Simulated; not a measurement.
# What LDA and CCSD(T) cost for C4H9Cl3OSi

C4H9Cl3OSi (SMILES CC(C)(C)O[Si](Cl)(Cl)Cl) has 18 atoms, and is taken here as neutral and with spin multiplicity 1. A run at the CCSD(T)/def2-TZVPP level (449 basis functions) finished in 19 s, on one NVIDIA H100 GPU and 4 threads of an AMD EPYC 7R13 (Zen 3). Every run below took under a minute.

Neighbour distances include: Si–Cl 2.02 to 2.04 Å, Si–O 1.60 Å, C–O 1.44 Å, C–C 1.52 Å. Single points, computed with an electronic-structure code. Each one ran with one NVIDIA H100 GPU and 4 threads of an AMD EPYC 7R13 (Zen 3).

| Method | Basis | Energy (hartree) | Correlation energy (hartree) | HOMO–LUMO gap (eV) | Dipole (D) | Wall time | Notes |
| --- | --- | --- | --- | --- | --- | --- | --- |
| LDA | def2-TZVPP (449 functions) | −1895.89829 | – | 6.34 | – | 2.5 s |  |
| revPBE-D4 | def2-TZVPP (449 functions) | −1903.18489 | – | 6.49 | – | 3.0 s |  |
| B97M-V | def2-TZVPP (449 functions) | −1903.08923 | – | 7.37 | – | 3.6 s |  |
| r²SCAN-D4 | def2-TZVPP (449 functions) | −1903.28906 | – | 7.19 | 2.76 | 2.7 s | also forces |
| HF | cc-pVTZ (412 functions) | −1899.38912 | – | – | – | 8.0 s | unrestricted |
| BHLYP-D4 | def2-TZVPP (449 functions) | −1903.42015 | – | 11.42 | – | 4.0 s |  |
| HSE06-D4 | def2-TZVPP (449 functions) | −1902.65475 | – | 8.19 | – | 3.9 s |  |
| PBE0-D4 | def2-TZVPP (449 functions) | −1902.69871 | – | 8.97 | – | 2.5 s |  |
| PBE-QIDH | def2-TZVPP (449 functions) | −1902.32355 | – | – | – | 2.9 s | 25 frozen orbitals |
| MP2 | def2-QZVPP (835 functions) | −1901.17906 | −1.74699 | – | – | 6.5 s | 25 frozen orbitals |
| RPA@PBE | def2-TZVPP (449 functions) | −1901.90441 | −2.63375 | – | – | 4.1 s | 25 frozen orbitals |
| CCSD(T) | def2-TZVPP (449 functions) | −1901.14736 | −1.77349 | – | – | 19 s | 25 frozen orbitals |

No ratio to LDA/def2-TZVPP is drawn for the higher levels, because of different settings or a GPU on a shared host.

The CCSD(T)/def2-TZVPP run was launched with `dft run in.yaml --threads 4 --pin off --events-out ev --progress --plain --max-ram 66560MiB --backend cuda --devices 0, --max-vram 37GiB`.

Each time is the wall time of a single run on a host shared with other jobs, which makes it rough. Other jobs may have used the GPU too. The times of the program are those of a development build of December 2026. Unless noted, its times include a search for a lower state from other starts. The results hold for the settings shown, and need not be converged.
